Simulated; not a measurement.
# How long does HSE06 take for Cs8Ca8F24?

The system is a supercell of composition Cs8Ca8F24. A run at the HSE06 level (40 atoms, 1×1×1 shifted k mesh) finished in 51 s, on 8 threads of an Intel Xeon 6975P-C (Granite Rapids). Every run below took under a minute.

Cell: 40 atoms, edges of 8.989 Å, angles of 90°, 18.16 Å³ per atom. Single points with forces, populations and analysis of states, computed with an electronic-structure code. Settings: a 1×1×1 shifted k mesh; no spin polarisation; symmetry off. Each one ran with 8 threads of an Intel Xeon 6975P-C (Granite Rapids).
- r²SCAN (plane waves to 500 eV with PAW): 9.8 s; gap 7.47 eV, largest force 0.136 eV/Å
- HSE06 (plane waves to 420 eV with PAW): 51 s; gap 8.68 eV, largest force 0.082 eV/Å

No ratio is drawn from the two times, since the runs differ in settings.

The HSE06 run was launched with `dft run in.yaml --threads 8 --pin off --max-ram 13300MiB --runs-dir r --events-out ev --progress --plain`.

Each time is the wall time of a single run on a shared host, where other jobs can slow it. The times of the program are those of a development build of December 2026. Gaps lie between the cell's highest filled and lowest empty level on the k mesh. The 1×1×1 mesh is coarse, and a denser one would cost more. The results hold for the settings shown, and need not be converged.
